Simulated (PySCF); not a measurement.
# How long does PBE0 take for C9H10?

C9H10 (SMILES C=CC=CC(=C)C#CC) has 19 atoms, and is taken here as neutral and with spin multiplicity 1. An NMR calculation at the PBE0/pcSseg-1 level (203 basis functions) needed 60 s in PySCF, on 1 thread of an Arm Neoverse N1. Every run below took under five minutes.

Neighbour distances: C–C 1.21 to 1.46 Å, C–H 1.09 to 1.10 Å. NMR calculations, computed with PySCF 2.14.0 (with in-house routines). Settings: pcSseg-1 (203 functions); density fitting. Hardware for each run: 1 thread of an Arm Neoverse N1.
- PBE0 (also field gradients): 60 s; mean C shielding 72.3 ppm, mean H shielding 26.46 ppm, HOMO–LUMO gap 4.66 eV
- WP04: 57 s; mean C shielding 62.5 ppm, mean H shielding 27.00 ppm, HOMO–LUMO gap 3.79 eV

No ratio is drawn from the two times, since the runs differ in settings.

Times are wall-clock times, each measured once on a shared host, where other jobs can slow it. The results hold for the settings shown, and need not be converged.
